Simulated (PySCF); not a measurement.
# How long does PBE0 take for PbN4?

PbN4 has 5 atoms, and is taken here with a charge of +2 and with spin multiplicity 1. A run at the PBE0 level (82 basis functions) needed 2.0 s in PySCF, on 2 threads of an Arm Neoverse V1, building on an earlier run. Every run below took under ten seconds.

Neighbour distances: Pb–N 2.70 Å, N–N 1.10 Å. Single points with forces, run with PySCF 2.14.0. Settings: Pb def2-SVP with ECP60, N def2-SVP (82 functions); density fitting; started from an earlier run. Hardware for each run: 2 threads of an Arm Neoverse V1.
- PBE: 2.1 s; energy −410.82154 hartree, HOMO–LUMO gap 3.82 eV
- TPSS: 3.1 s; energy −411.00957 hartree, HOMO–LUMO gap 4.20 eV
- HF: 1.0 s; energy −408.86246 hartree, HOMO–LUMO gap 14.05 eV
- PBE0: 2.0 s; energy −410.77364 hartree, HOMO–LUMO gap 6.51 eV

No ratio to PBE is drawn for TPSS or PBE0, because of a start from an earlier run.

The PBE0 run was launched with `OMP_NUM_THREADS=2 python run.py`.

Each time is the wall time of a single run on a shared host, where other jobs can slow it. The results hold for the settings shown, and need not be converged.
